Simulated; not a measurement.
# Si3H5Br at 2 levels of theory: results, times and hardware

Si3H5Br (SMILES [SiH][SiH]([SiH3])Br) has 9 atoms, and is taken here as neutral and with spin multiplicity 1. A run at the r²SCAN-D4/def2-SVP level (111 basis functions) took 2.1 s, on 2 threads of an Arm Neoverse V2. Every run below took under ten seconds.

Neighbour distances: Si–Br 2.35 Å, Si–Si 2.30 to 2.34 Å, Si–H 1.47 to 1.50 Å. Single points, computed with an electronic-structure code. Each one ran with 2 threads of an Arm Neoverse V2.

| Method | Basis | Energy (hartree) | Wall time | Notes |
| --- | --- | --- | --- | --- |
| r²SCAN-D4 | def2-SVP (111 functions) | −3444.93033 | 2.1 s | no search from other starts |
| HF | STO-3G (50 functions) | −3404.37026 | 0.20 s |  |

No ratio is drawn from the two times, since the runs differ in settings.

The r²SCAN-D4/def2-SVP run was launched with `dft run input.yaml --threads 2 --pin off --max-ram 4350MiB --events-out events.jsonl --progress --plain --runs-dir runs`.

Times are wall-clock times, each measured once on a shared host, where other jobs can slow it. The program was a development build of December 2026, and later builds may differ in speed. Unless noted, its times include a search for a lower state from other starts. Results belong to these settings; their convergence is not shown here.
